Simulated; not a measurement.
# What PBE and r²SCAN cost for CePd2P2

The system is a crystal of composition CePd2P2. A run at the r²SCAN level (5 atoms, 9×9×9 k mesh) finished in 8.3 min, on 2 threads of an Intel Xeon Platinum 8175M (Skylake). Every run below took under ten minutes.

Cell: 5 atoms, space group I4/mmm, edges of 5.806 Å, angles of 138.3°, 138.3° and 60.5°, 17.16 Å³ per atom. Single points with forces and stress, computed with an electronic-structure code. Settings: a 9×9×9 k mesh.
- PBE (plane waves to 420 eV with PAW; no spin polarisation; also fields on a grid): 10 s on 2 threads of an Arm Neoverse V2; no gap, pressure −0.4 GPa, largest force 0.001 eV/Å
- PBEsol (plane waves to 420 eV with PAW; no spin polarisation): 11 s on 1 thread of an Intel Xeon at 2.3 GHz; no gap, pressure −6.2 GPa, largest force 0.221 eV/Å
- r²SCAN (plane waves to 500 eV with PAW; spin-polarised; also bands on a path, fields on a grid and band characters): 8.3 min on 2 threads of an Intel Xeon Platinum 8175M (Skylake); no gap, pressure −0.1 GPa, net moment 0.87 μB

No ratio to PBE is drawn for r²SCAN, since the runs differ in hardware and settings.

The r²SCAN run was launched with `dft run input.yaml --threads 2 --pin off --max-ram 5632MiB --backend cpu --events-out ev --progress --plain --runs-dir out`.

Each time is the wall time of a single run on a shared host, where other jobs can slow it. The times of the program are those of a development build of December 2026. With spin, its times can include a search for a lower state. Some runs may not have reached the lowest state. Results belong to these settings; their convergence is not shown here.
